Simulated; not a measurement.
# C2H6ClNSi at 2 levels of theory: results, times and hardware

C2H6ClNSi has 11 atoms, and is taken here with a charge of −1 and with spin multiplicity 2. A run at the CAM-B3LYP/pcseg-2 level (242 basis functions) finished in 6.5 s, on 4 threads of an Arm Neoverse V1.

Neighbour distances: Si–Cl 2.11 Å, Si–N 1.71 Å, C–N 1.44 to 1.45 Å, C–H 1.09 to 1.10 Å. Single points with forces, run with an electronic-structure code. Settings: unrestricted. Each run used 4 threads of an Arm Neoverse V1.

| Method | Basis | Energy (hartree) | Wall time | Notes |
| --- | --- | --- | --- | --- |
| B97M-V | 6-31++G** (134 functions) | −885.93672 | 94 s | scalar-relativistic |
| CAM-B3LYP | pcseg-2 (242 functions) | −884.34457 | 6.5 s | no search from other starts |

No cost ratio is given, since the runs differ in settings.

The CAM-B3LYP/pcseg-2 run was launched with `dft run in.yaml --threads 4 --pin off --events-out ev --progress --plain --max-ram 10444MiB`.

Each time is the wall time of a single run on a host shared with other jobs, which makes it rough. The program was a development build of December 2026, and later builds may differ in speed. Unless noted, its times include a search for a lower state from other starts. The results hold for the settings shown, and need not be converged.
